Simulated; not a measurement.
# MnI3: results and run times by method

The system is a crystal of composition MnI3. A run at the HSE06 level (4 atoms, 4×4×4 k mesh) needed 2.4 min, on 2 threads of an Arm Neoverse V2. Every run below took under five minutes.

Cell: 4 atoms, space group Pm-3m, edges of 5.578 Å, angles of 90°, 43.38 Å³ per atom. Single points with forces, stress and populations, computed with an electronic-structure code. Settings: spin-polarised. Hardware for each run: 2 threads of an Arm Neoverse V2.

| Method | Basis | k mesh | Gap (eV) | Pressure (GPa) | Net moment (μB) | Wall time | Notes |
| --- | --- | --- | --- | --- | --- | --- | --- |
| PBE | PAW, 420 eV | 6×6×6 | none | 0.0 | 4.57 | 13 s |  |
| r²SCAN | PAW, 500 eV | 6×6×6 | none | 0.2 | 4.57 | 36 s | also fields on a grid |
| HSE06 | PAW, 420 eV | 4×4×4 | none | 0.7 | 4.37 | 2.4 min | also fields on a grid |

No ratio to PBE is drawn for r²SCAN or HSE06, since the runs differ in settings.

The HSE06 run was launched with `dft run input.yaml --threads 2 --pin off --max-ram 2662MiB --backend cpu --events-out ev --progress --plain --runs-dir out`.

Each time is the wall time of a single run on a host shared with other jobs, which makes it rough. The times of the program are those of a development build of December 2026. With spin, its times can include a search for a lower state. Results belong to these settings; their convergence is not shown here.
